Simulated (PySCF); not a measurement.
The cost of calculations on C4H4ClNO

C4H4ClNO (SMILES NC(=O)C#CCCl) has 11 atoms, and is taken here as neutral and with spin multiplicity 1. A TDDFT calculation at the PBE0/def2-SVPD level (182 basis functions) took 23 s in PySCF, on 1 thread of an Arm Neoverse V2. Every run below took under a minute.

Neighbour distances include: C–Cl 1.81 Å, C–O 1.21 Å, C–N 1.36 Å, C–C 1.20 to 1.45 Å. TDDFT calculations with polarisability, computed with PySCF 2.14.0 (with in-house routines). Settings: def2-SVPD (182 functions); density fitting. Each one ran with 1 thread of an Arm Neoverse V2.

Method     Lowest singlet excitation (eV)  HOMO–LUMO gap (eV)  Wall time  Notes
CAM-B3LYP  5.06                            9.43                23 s       6 singlets and 2 triplets
PBE0       4.92                            6.86                23 s       6 singlets and 2 triplets; also fields on a grid

No ratio is drawn from the two times, since the runs differ in settings.

Each time is the wall time of a single run on a shared host, where other jobs can slow it. Results belong to these settings; their convergence is not shown here.
